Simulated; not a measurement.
C8H21AlSe at 7 levels of theory: results, times and hardware

C8H21AlSe has 31 atoms, and is taken here as neutral and with spin multiplicity 1. A run at the RPA@PBE/def2-SVP level (267 basis functions) finished in 62 s, on 4 threads of an AMD EPYC, building on an earlier run. Every run below took under five minutes.

Neighbour distances include: Al–Se 2.64 Å, C–Se 1.96 Å, Al–C 2.00 to 2.01 Å, C–C 1.54 Å. Single points, run with an electronic-structure code. Settings: no search from other starts. Each run used 4 threads of an AMD EPYC.

Method     Basis                      Energy (hartree)  Correlation energy (hartree)  HOMO–LUMO gap (eV)  Dipole (D)  Wall time  Notes
PBE-D4     def2-SVP (267 functions)   −2959.95271       –                             3.92                –           15 s       started from an earlier run
r²SCAN-D4  def2-TZVP (459 functions)  −2961.37892       –                             4.28                4.12        60 s       started from an earlier run; also forces
HF         6-31G (154 functions)      −2956.40385       –                             12.72               –           8.6 s
B3LYP-D4   6-31G (154 functions)      −2961.13405       –                             5.76                –           16 s
PBE0-D4    def2-SVP (267 functions)   −2960.12635       –                             6.09                –           30 s       started from an earlier run
MP2        def2-SVP (267 functions)   −2957.82017       −1.48940                      –                   –           31 s       22 frozen orbitals; started from an earlier run
RPA@PBE    def2-SVP (267 functions)   −2958.73518       −2.48373                      –                   –           62 s       22 frozen orbitals; started from an earlier run

With matching settings and hardware, B3LYP-D4/6-31G took about 1.8 times as long as HF/6-31G. No ratio to HF/6-31G is drawn for PBE0-D4/def2-SVP, MP2/def2-SVP or RPA@PBE/def2-SVP, since the runs differ in settings.

The RPA@PBE/def2-SVP run was launched with:
    dft run in.yaml --threads 4 --pin off --events-out ev --progress --plain --max-ram 6963MiB

Times are wall-clock times, each measured once on a host shared with other jobs, which makes it rough. The times of the program are those of a development build of December 2026. The results hold for the settings shown, and need not be converged.
